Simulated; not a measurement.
# The cost of calculations on C2H4B

C2H4B (SMILES B1[CH+]C1) has 7 atoms, and is taken here with a charge of +1 and with spin multiplicity 1. A run at the CCSD(T)/def2-TZVPP level (149 basis functions) finished in 11 s, on 2 threads of an Arm Neoverse V1. Every run below took under a minute.

Neighbour distances: C–C 1.34 Å, B–C 1.43 to 1.69 Å, C–H 1.08 to 1.15 Å, B–H 1.18 Å. Single points, run with an electronic-structure code. Settings: def2-TZVPP (149 functions). Each run used 2 threads of an Arm Neoverse V1.

| Method | Energy (hartree) | Correlation energy (hartree) | HOMO–LUMO gap (eV) | Wall time | Notes |
| --- | --- | --- | --- | --- | --- |
| PBE-D4 | −102.97873 | – | – | 1.1 s |  |
| r²SCAN-D4 | −103.06132 | – | – | 2.3 s |  |
| B3LYP-D4 | −103.14112 | – | – | 1.6 s |  |
| PBE0-D4 | −102.99564 | – | 8.83 | 1.6 s |  |
| ωB97M-V | −103.07699 | – | – | 4.6 s |  |
| CCSD(T) | −102.88048 | −0.43907 | – | 11 s | 3 frozen orbitals |

At the same numerical settings on the same kind of machine, r²SCAN-D4 took about 2.0 times as long as PBE-D4, ωB97M-V about 4.0 times and CCSD(T) about 9.2 times.

The CCSD(T) run was launched with `dft run in.yaml --threads 2 --pin off --events-out ev --progress --plain --max-ram 4352MiB`.

Each time is the wall time of a single run on a shared host, where other jobs can slow it. The times of the program are those of a development build of December 2026. Unless noted, its times include a search for a lower state from other starts. Results belong to these settings; their convergence is not shown here.
